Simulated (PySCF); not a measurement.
# How long does B3LYP take for C2H4BNS2?

C2H4BNS2 (SMILES NB1SC=CS1) has 10 atoms, and is taken here as neutral and with spin multiplicity 1. An NMR calculation at the B3LYP/pcSseg-2 level (286 basis functions) took 32 s in PySCF, on 1 thread of an Arm Neoverse V2.

Neighbour distances include: C–S 1.75 Å, B–S 1.82 Å, B–N 1.40 Å, C–C 1.34 Å. NMR calculations, computed with PySCF 2.14.0 (with in-house routines). Settings: pcSseg-2 (286 functions); density fitting. Hardware for each run: 1 thread of an Arm Neoverse V2.
- KT2: 41 s; mean C shielding 59.5 ppm, mean H shielding 26.40 ppm, HOMO–LUMO gap 4.18 eV
- PBE: 41 s; mean C shielding 49.1 ppm, mean H shielding 26.35 ppm, HOMO–LUMO gap 4.19 eV
- B3LYP: 32 s; mean C shielding 45.6 ppm, mean H shielding 26.59 ppm, HOMO–LUMO gap 5.66 eV
- CAM-B3LYP: 47 s; mean C shielding 45.8 ppm, mean H shielding 26.50 ppm, HOMO–LUMO gap 8.23 eV
- PBE0: 37 s; mean C shielding 50.8 ppm, mean H shielding 26.36 ppm, HOMO–LUMO gap 6.14 eV

With matching settings and hardware, B3LYP took about 0.78 times as long as PBE. A ratio under one can come from fewer iterations or a quieter host. No ratio to PBE is drawn for CAM-B3LYP or PBE0, because of possibly different loads on the hosts.

Each time is the wall time of a single run on a host shared with other jobs, which makes it rough. Results belong to these settings; their convergence is not shown here.
